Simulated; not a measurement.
# RuAlN at 2 levels of theory: results, times and hardware

The system is a crystal of composition RuAlN. A run at the r²SCAN level (6 atoms, 12×12×4 k mesh) needed 17 s, on 1 thread of an Intel Xeon Platinum 8375C (Ice Lake).

Cell: 6 atoms, space group P6_3mc, edges of 2.886, 2.886 and 9.081 Å, angles of 90°, 90° and 120°, 10.92 Å³ per atom. Single points, computed with an electronic-structure code. Settings: a 12×12×4 k mesh; no spin polarisation.

| Method | Basis | Gap (eV) | Pressure (GPa) | Largest force (eV/Å) | Wall time | Hardware | Notes |
| --- | --- | --- | --- | --- | --- | --- | --- |
| PBE | PAW, 420 eV | 0.19 | – | – | 6.7 s | 1 thread, Intel Xeon 6975P-C (Granite Rapids) | started from an earlier run; also analysis of states |
| r²SCAN | PAW, 500 eV | 0.43 | −4.8 | 0.151 | 17 s | 1 thread, Intel Xeon Platinum 8375C (Ice Lake) | also forces and stress |

No cost ratio is given, since the runs differ in hardware and settings.

The r²SCAN run was launched with `dft run input.yaml --threads 1 --pin off --max-ram 2560MiB --backend cpu --events-out ev --progress --plain --runs-dir out`.

Each time is the wall time of a single run on a host shared with other jobs, which makes it rough. The times of the program are those of a development build of December 2026. Gaps are read on the k mesh, which can miss the band edges. The results hold for the settings shown, and need not be converged.
